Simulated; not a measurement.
The cost of calculations on TcNF4

TcNF4 has 6 atoms, and is taken here with a charge of −2 and with spin multiplicity 1. A run at the CCSD(T)/def2-SVPD level (146 basis functions) took 63 s, on 4 threads of an Arm Neoverse V2, building on an earlier run. Every run below took under five minutes.

Neighbour distances: Tc–F 2.02 Å, Tc–N 1.62 Å. Single points, computed with an electronic-structure code. Settings: no search from other starts. Hardware for each run: 4 threads of an Arm Neoverse V2.

Method     Basis                       Energy (hartree)  Correlation energy (hartree)  HOMO–LUMO gap (eV)  Wall time  Notes
PBE-D4     def2-TZVPD (237 functions)  −534.90704        –                             0.86                2.1 s      core potential; started from an earlier run
revPBE-D4  def2-TZVPD (237 functions)  −535.22567        –                             0.73                2.3 s      core potential; started from an earlier run
r²SCAN-D4  def2-TZVPD (237 functions)  −535.14513        –                             1.68                4.9 s      core potential; started from an earlier run; also forces
HF         STO-3G (52 functions)       −4608.66492       –                             14.07               0.30 s
B3LYP-D4   def2-TZVPD (237 functions)  −535.33149        –                             2.85                3.9 s      core potential; started from an earlier run
PBE0-D4    def2-TZVPD (237 functions)  −534.82232        –                             3.25                3.4 s      core potential; started from an earlier run
ωB97M-V    def2-TZVPD (237 functions)  −535.08226        –                             6.42                11 s       core potential; started from an earlier run
PBE-QIDH   def2-TZVPD (237 functions)  −534.67686        –                             –                   7.0 s      5 frozen orbitals; core potential; started from an earlier run
MP2        def2-TZVPD (237 functions)  −534.32426        −1.81338                      –                   5.5 s      5 frozen orbitals; core potential; started from an earlier run
RPA@PBE    def2-TZVPD (237 functions)  −534.94886        −2.55681                      –                   8.0 s      5 frozen orbitals; core potential; started from an earlier run
CCSD(T)    def2-SVPD (146 functions)   −533.42470        −1.47083                      –                   63 s       5 frozen orbitals; core potential; started from an earlier run

No ratio to PBE-D4/def2-TZVPD is drawn for the higher levels, because of different settings or a start from an earlier run. The highest filled level lies above zero in at least one run, where the extra charge is then held only by the finite basis.

The CCSD(T)/def2-SVPD run was launched with:
    dft run in.yaml --threads 4 --pin off --events-out ev --progress --plain --max-ram 3916MiB

Times are wall-clock times, each measured once on a host shared with other jobs, which makes it rough. The times of the program are those of a development build of December 2026. The results hold for the settings shown, and need not be converged.
